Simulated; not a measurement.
# GePNHF2 at 2 levels of theory: results, times and hardware

GePNHF2 (SMILES [F][Ge][F].[NH][P]) has 6 atoms, and is taken here as neutral and with spin multiplicity 2. A run at the r²SCAN-D4/def2-SVP level (97 basis functions) finished in 1.9 s, on 2 threads of an Intel Xeon 6975P-C (Granite Rapids). Every run below took under ten seconds.

Neighbour distances: Ge–F 1.85 Å, P–N 1.53 Å, N–H 1.01 Å. No bond of normal length joins GeF2 and PNH, which come within 2.40 Å. Single points, run with an electronic-structure code. Settings: unrestricted. Hardware for each run: 2 threads of an Intel Xeon 6975P-C (Granite Rapids).

| Method | Basis | Energy (hartree) | Wall time | Notes |
| --- | --- | --- | --- | --- |
| r²SCAN-D4 | def2-SVP (97 functions) | −2672.71202 | 1.9 s | no search from other starts |
| HF | STO-3G (43 functions) | −2638.99851 | 0.94 s |  |

No ratio is drawn from the two times, since the runs differ in settings. ⟨S²⟩ of the unrestricted determinant reaches 1.25, against 0.75 for a pure spin state.

The r²SCAN-D4/def2-SVP run was launched with `dft run input.yaml --threads 2 --pin off --max-ram 4350MiB --events-out events.jsonl --progress --plain --runs-dir runs`.

Each time is the wall time of a single run on a host shared with other jobs, which makes it rough. The program was a development build of December 2026, and later builds may differ in speed. Unless noted, its times include a search for a lower state from other starts. Results belong to these settings; their convergence is not shown here.
